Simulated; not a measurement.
CH5BrSi2 at 2 levels of theory: results, times and hardware

CH5BrSi2 (SMILES C[SiH]=[SiH]Br) has 9 atoms, and is taken here as neutral and with spin multiplicity 1. A run at the r²SCAN-D4/def2-SVP level (107 basis functions) needed 8.2 s, on 2 threads of an AMD EPYC (Zen 3). Every run below took under ten seconds.

Neighbour distances include: Si–Br 2.29 Å, Si–Si 2.23 Å, Si–C 1.90 Å, Si–H 1.47 to 1.48 Å. Single points, computed with an electronic-structure code. Each one ran with 2 threads of an AMD EPYC (Zen 3).

Method     Basis                     Energy (hartree)  Wall time  Notes
r²SCAN-D4  def2-SVP (107 functions)  −3193.63638       8.2 s      no search from other starts
HF         STO-3G (46 functions)     −3156.15936       2.2 s

No cost ratio is given, since the runs differ in settings. A busy host probably lengthened the run of HF/STO-3G.

The r²SCAN-D4/def2-SVP run was launched with:
    dft run input.yaml --threads 2 --pin off --max-ram 4350MiB --events-out events.jsonl --progress --plain --runs-dir runs

Each time is the wall time of a single run on a shared host, where other jobs can slow it. The times of the program are those of a development build of December 2026. Unless noted, its times include a search for a lower state from other starts. Results belong to these settings; their convergence is not shown here.
